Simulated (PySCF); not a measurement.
Timings for C6H12Si: ωB97X-D and PBE0

C6H12Si (SMILES [SiH3]C1CC=CCC1) has 19 atoms, and is taken here as neutral and with spin multiplicity 1. A run at the PBE0/def2-TZVP level (295 basis functions) took 84 s in PySCF, on 1 thread of an Intel Xeon at 2.5 GHz. Every run below took under five minutes.

Neighbour distances: Si–C 1.90 Å, C–C 1.34 to 1.53 Å, Si–H 1.50 Å, C–H 1.10 to 1.11 Å. NMR calculation, computed with PySCF 2.14.0 (with in-house routines). Settings: pcSseg-1 (186 functions); density fitting; continuum solvent, chloroform. ωB97X-D took 99 s on 1 thread of an Intel Xeon at 2.5 GHz. Result: mean C shielding 123.4 ppm, mean H shielding 28.38 ppm, HOMO–LUMO gap 11.12 eV.

The geometry is the same as above. Single point, run with PySCF 2.14.0 (with in-house routines). Settings: def2-TZVP (295 functions); density fitting; continuum solvent, chloroform. PBE0 took 84 s on 1 thread of an Intel Xeon at 2.5 GHz. Result: energy −525.01149 hartree, HOMO–LUMO gap 7.36 eV, dipole 1.16 D.

Each time is the wall time of a single run on a host shared with other jobs, which makes it rough. Results belong to these settings; their convergence is not shown here.
